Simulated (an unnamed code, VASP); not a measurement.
# How long does r²SCAN take for Ra2Cl6?

The system is a slab of composition Ra2Cl6. A run at the r²SCAN level (8 atoms, 6×6×1 k mesh) took 56 min in VASP, with 1 MPI rank on an Intel Xeon Platinum 8488C (Sapphire Rapids).

Cell: 8 atoms, edges of 5.241, 5.241 and 25.698 Å, angles of 90°, 90° and 120°. Single point with forces, stress, populations and fields on a grid, run with VASP 6.6.1. Settings: plane waves to 440 eV with PAW (Cl, Ra_sv); a 6×6×1 k mesh; spin-polarised. r²SCAN took 56 min with 1 MPI rank on an Intel Xeon Platinum 8488C (Sapphire Rapids). Result: no gap, largest force 0.240 eV/Å, net moment 2.00 μB.

The time of r²SCAN includes a first step with PBE, which took 18 min.

The starting cell is the same as above. Relaxation of the atoms, computed with the unnamed code. Further output: fields on a grid. Settings: plane waves to 600 eV with PAW; a 6×6×1 k mesh; no spin polarisation; PBEsol. Result: no gap.

Each step of the r²SCAN run was launched with `mpirun -np 1 vasp_std > vasp.out`.

Times are wall-clock times, each measured once on a shared host, where other jobs can slow it. The unnamed code was a development build of December 2026. Results belong to these settings; their convergence is not shown here.
